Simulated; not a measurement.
# LiVO3: results and run times by method

The system is a periodic cell of composition LiVO3. A run at the r²SCAN level (20 atoms, 4×4×5 k mesh) took 4.3 min, on 1 thread of an Arm Neoverse V1. Every run below took under five minutes.

Cell: 20 atoms, edges of 7.464, 7.464 and 5.689 Å, angles of 112°, 112° and 83°, 13.62 Å³ per atom. Single points with forces, stress, populations and field gradients, run with an electronic-structure code. Settings: a 4×4×5 k mesh; no spin polarisation. Each run used 1 thread of an Arm Neoverse V1.
- PBE (plane waves to 420 eV with PAW): 2.0 min; gap 2.89 eV, pressure 1.9 GPa, largest force 0.163 eV/Å
- r²SCAN (plane waves to 500 eV with PAW; also fields on a grid): 4.3 min; gap 3.22 eV, pressure −1.6 GPa, largest force 0.573 eV/Å

No cost ratio is given, since the runs differ in settings.

The r²SCAN run was launched with `dft run input.yaml --threads 1 --pin off --max-ram 2560MiB --backend cpu --events-out ev --progress --plain --runs-dir out`.

Times are wall-clock times, each measured once on a shared host, where other jobs can slow it. The program was a development build of December 2026, and later builds may differ in speed. Gaps are read on the k mesh, which can miss the band edges. The results hold for the settings shown, and need not be converged.
